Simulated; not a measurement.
# In3Al5P8: results and run times by method

The system is a periodic cell of composition In3Al5P8. A run at the HSE06 level (64 atoms, 1×1×1 shifted k mesh) needed 27 s, on one NVIDIA H100 GPU and 4 threads of an AMD EPYC 7R13 (Zen 3).

Cell: 64 atoms, space group P1, edges of 11.232 Å, angles of 90°, 22.14 Å³ per atom. Single point with forces, populations and analysis of states, computed with an electronic-structure code. Settings: plane waves to 420 eV with PAW; a 1×1×1 shifted k mesh; no spin polarisation; symmetry off. HSE06 took 27 s on one NVIDIA H100 GPU and 4 threads of an AMD EPYC 7R13 (Zen 3). Result: gap 2.85 eV, largest force 0.059 eV/Å.

Starting cell: 64 atoms, space group P1, edges of 11.250 Å, angles of 90°, 22.25 Å³ per atom. Relaxation of the atoms and part of the cell, run with an electronic-structure code. Further output: populations. Settings: plane waves to 420 eV with PAW; a 1×1×1 shifted k mesh; no spin polarisation; symmetry off. PBEsol took 7.0 s on one NVIDIA H100 GPU and 4 threads of an AMD EPYC 7R13 (Zen 3). Result: relaxed volume 22.14 Å³/atom, gap 2.00 eV.

The HSE06 run was launched with `dft run in.yaml --threads 4 --pin off --max-ram 42750MiB --runs-dir r --events-out ev --progress --plain --backend cuda --devices 0, --max-vram 37GiB`.

Times are wall-clock times, each measured once on a host shared with other jobs, which makes it rough. Other jobs may have used the GPU too. The times of the program are those of a development build of December 2026. Gaps are read on the k mesh, which can miss the band edges. The results hold for the settings shown, and need not be converged.
